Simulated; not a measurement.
# Timings for FeIn26P27: PBE, HSE06 and more

The system is a supercell of composition FeIn26P27. A run at the HSE06 level (54 atoms, 1×1×1 shifted k mesh) took 2.1 min, on one NVIDIA H100 GPU and 2 threads of an AMD EPYC 7R13 (Zen 3), building on an earlier run.

Cell: 54 atoms, edges of 12.533 Å, angles of 60°, 25.78 Å³ per atom. Single points with forces, run with an electronic-structure code. Settings: spin-polarised; total moment held. Each run used one NVIDIA H100 GPU and 2 threads of an AMD EPYC 7R13 (Zen 3).
- PBE (plane waves to 420 eV with PAW (an earlier set); 2×2×2 shifted mesh; started from an earlier run; also populations, field gradients and analysis of states): 36 s; gap 0.25 eV, largest force 0.006 eV/Å, net moment 1.00 μB
- r²SCAN (plane waves to 500 eV with PAW (an earlier set); 2×2×2 shifted mesh): 23 s; gap 0.21 eV, largest force 0.415 eV/Å, net moment 1.00 μB
- HSE06 (plane waves to 420 eV with PAW (an earlier set); 1×1×1 shifted mesh; started from an earlier run; also populations, field gradients and analysis of states): 2.1 min; largest force 1.145 eV/Å

No ratio to PBE is drawn for r²SCAN or HSE06, since the runs differ in settings. At one k point in this cell, the results of HSE06 may be off.

Times are wall-clock times, each measured once on a shared host, where other jobs can slow it. Other jobs may have used the GPU too. The program was a development build of December 2026, and later builds may differ in speed. With spin, its times can include a search for a lower state. Gaps lie between the cell's highest filled and lowest empty level on the k mesh. Some runs may not have reached the lowest state. The results hold for the settings shown, and need not be converged.
